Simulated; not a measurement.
# CH6F2Ge2 at 2 levels of theory: results, times and hardware

CH6F2Ge2 (SMILES [F][GeH]([F])[CH2][GeH3]) has 11 atoms, and is taken here as neutral and with spin multiplicity 1. A run at the r²SCAN-D4/def2-SVP level (136 basis functions) took 8.4 s, on 2 threads of an AMD EPYC (Zen 3). Every run below took under ten seconds.

Neighbour distances: Ge–F 1.74 to 1.75 Å, Ge–C 1.97 Å, Ge–H 1.49 to 1.50 Å, C–H 1.09 Å. Single points, run with an electronic-structure code. Each one ran with 2 threads of an AMD EPYC (Zen 3).
- r²SCAN-D4 (def2-SVP, 136 functions; no search from other starts): 8.4 s; energy −4394.64835 hartree
- HF (STO-3G, 57 functions): 1.9 s; energy −4340.54349 hartree

No cost ratio is given, since the runs differ in settings.

The r²SCAN-D4/def2-SVP run was launched with `dft run input.yaml --threads 2 --pin off --max-ram 4350MiB --events-out events.jsonl --progress --plain --runs-dir runs`.

Times are wall-clock times, each measured once on a shared host, where other jobs can slow it. The program was a development build of December 2026, and later builds may differ in speed. Unless noted, its times include a search for a lower state from other starts. The results hold for the settings shown, and need not be converged.
